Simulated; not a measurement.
# C6H7NO2 at 3 levels of theory: results, times and hardware

C6H7NO2 (SMILES C=C(C=CC=O)N=CO) has 16 atoms, and is taken here as neutral and with spin multiplicity 1. A run at the CCSD(T)/def2-SVP level (161 basis functions) needed 5.0 min, on 2 threads of an AMD EPYC (Zen 3).

Neighbour distances include: C–O 1.22 to 1.34 Å, C–N 1.28 to 1.40 Å, C–C 1.36 to 1.47 Å, O–H 0.99 Å. Single points, run with an electronic-structure code. Hardware for each run: 2 threads of an AMD EPYC (Zen 3).
- MP2 (def2-TZVPP, 377 functions; 9 frozen orbitals): 71 s; energy −437.18303 hartree, correlation energy −1.61597 hartree
- CCSD(T) (def2-SVP, 161 functions; 9 frozen orbitals): 5.0 min; energy −436.48182 hartree, correlation energy −1.41931 hartree

No ratio is drawn from the two times, since the runs differ in settings.

Another geometry was used too. Neighbour distances include: C–O 1.21 to 1.32 Å, C–N 1.26 to 1.39 Å, C–C 1.34 to 1.45 Å, O–H 0.97 Å. Single point, computed with an electronic-structure code. Settings: def2-SVP (161 functions); no search from other starts. r²SCAN-D4 took 8.1 s on 2 threads of an AMD EPYC (Zen 3). Result: energy −437.43105 hartree, HOMO–LUMO gap 2.97 eV.

The CCSD(T)/def2-SVP run was launched with `dft run input.yaml --threads 2 --pin off --max-ram 5220MiB --events-out events.jsonl --progress --plain --runs-dir runs`.

Each time is the wall time of a single run on a shared host, where other jobs can slow it. The times of the program are those of a development build of December 2026. Unless noted, its times include a search for a lower state from other starts. The results hold for the settings shown, and need not be converged.
